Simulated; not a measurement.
How long does CCSD(T) take for SiN2HF2?

SiN2HF2 (SMILES N=N[Si](F)F) has 6 atoms, and is taken here as neutral and with spin multiplicity 2. A run at the CCSD(T)/def2-SVP level (79 basis functions) needed 18 s, on 1 thread of an Intel Xeon 6975P-C (Granite Rapids). Every run below took under a minute.

Neighbour distances: Si–F 1.63 Å, Si–N 1.92 Å, N–N 1.21 Å, N–H 1.05 Å. Single points, run with an electronic-structure code. Settings: unrestricted. Each one ran with 1 thread of an Intel Xeon 6975P-C (Granite Rapids).

Method   Basis                       Energy (hartree)  Correlation energy (hartree)  Wall time  Notes
MP2      def2-TZVPP (180 functions)  −598.44247        −0.96767                      16 s       9 frozen orbitals
CCSD(T)  def2-SVP (79 functions)     −597.77402        −0.80530                      18 s       9 frozen orbitals

No cost ratio is given, since the runs differ in settings. ⟨S²⟩ of the unrestricted determinant reaches 0.97, against 0.75 for a pure spin state.

Another geometry was used too. Neighbour distances: Si–F 1.58 to 1.60 Å, Si–N 1.64 Å, N–N 1.27 Å, N–H 1.02 Å. Single point, computed with an electronic-structure code. Settings: def2-SVP (79 functions); unrestricted; no search from other starts. r²SCAN-D4 took 2.9 s on 1 thread of an Intel Xeon 6975P-C (Granite Rapids). Result: energy −598.77274 hartree.

The CCSD(T)/def2-SVP run was launched with:
    dft run input.yaml --threads 1 --pin off --max-ram 2610MiB --events-out events.jsonl --progress --plain --runs-dir runs

Each time is the wall time of a single run on a shared host, where other jobs can slow it. The program was a development build of December 2026, and later builds may differ in speed. Unless noted, its times include a search for a lower state from other starts. Results belong to these settings; their convergence is not shown here.
